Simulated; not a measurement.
# Timings for C2H6AlFSi: r²SCAN and PBE0

C2H6AlFSi has 11 atoms, and is taken here as neutral and with spin multiplicity 3, which need not be its ground state. A run at the PBE0/def2-TZVPD level (254 basis functions) needed 50 s, on 2 threads of an Arm Neoverse V2. Every run below took under a minute.

Neighbour distances include: Al–Si 2.64 Å, Al–F 1.66 Å, Si–C 1.92 Å, Al–C 1.97 Å. Single point, computed with an electronic-structure code. Settings: def2-TZVPD (254 functions); unrestricted. PBE0 took 50 s on 2 threads of an Arm Neoverse V2. Result: energy −711.15670 hartree.

Another geometry was used too. Neighbour distances include: Al–Si 2.68 Å, Al–F 1.65 Å, Si–C 1.92 Å, Al–C 2.01 Å. Single point, computed with an electronic-structure code. Settings: def2-SVP (108 functions); unrestricted; no search from other starts. r²SCAN-D4 took 5.1 s on 2 threads of an Arm Neoverse V2. Result: energy −711.04103 hartree.

The PBE0/def2-TZVPD run was launched with `dft run input.yaml --threads 2 --pin off --max-ram 4350MiB --events-out events.jsonl --progress --plain --runs-dir runs`.

Times are wall-clock times, each measured once on a shared host, where other jobs can slow it. The program was a development build of December 2026, and later builds may differ in speed. Unless noted, its times include a search for a lower state from other starts. The results hold for the settings shown, and need not be converged.
